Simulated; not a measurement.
# Si2H2I: results and run times by method

Si2H2I (SMILES [SiH-]=[SiH]I) has 5 atoms, and is taken here with a charge of −1 and with spin multiplicity 1. A run at the CCSD(T)/def2-SVPD level (99 basis functions) finished in 31 s, on 1 thread of an Intel Xeon at 2.5 GHz (Skylake/Cascade Lake). Every run below took under a minute.

Neighbour distances: Si–I 2.65 Å, Si–Si 2.20 Å, Si–H 1.52 to 1.57 Å. Single points, run with an electronic-structure code. Settings: core potential. Hardware for each run: 1 thread of an Intel Xeon at 2.5 GHz (Skylake/Cascade Lake).
- PBE0 (def2-TZVPD, 163 functions; also forces): 20 s; energy −877.72195 hartree, HOMO–LUMO gap 3.72 eV
- MP2 (def2-TZVPPD, 189 functions; 14 frozen orbitals): 25 s; energy −876.46090 hartree, correlation energy −0.74963 hartree
- CCSD(T) (def2-SVPD, 99 functions; 14 frozen orbitals): 31 s; energy −875.89776 hartree, correlation energy −0.39348 hartree

No ratio to PBE0/def2-TZVPD is drawn for MP2/def2-TZVPPD or CCSD(T)/def2-SVPD, since the runs differ in settings.

Another geometry was used too. Neighbour distances: Si–I 2.80 Å, Si–Si 2.24 Å, Si–H 1.53 to 1.56 Å. Single point, computed with an electronic-structure code. Settings: def2-SVPD (99 functions); no search from other starts; core potential. r²SCAN-D4 took 11 s on 1 thread of an Intel Xeon at 2.5 GHz (Skylake/Cascade Lake). Result: energy −877.78314 hartree.

A busy host probably lengthened the run of r²SCAN-D4.

The CCSD(T)/def2-SVPD run was launched with `dft run input.yaml --threads 1 --pin off --max-ram 2610MiB --events-out events.jsonl --progress --plain --runs-dir runs`.

Each time is the wall time of a single run on a shared host, where other jobs can slow it. The times of the program are those of a development build of December 2026. Unless noted, its times include a search for a lower state from other starts. Results belong to these settings; their convergence is not shown here.
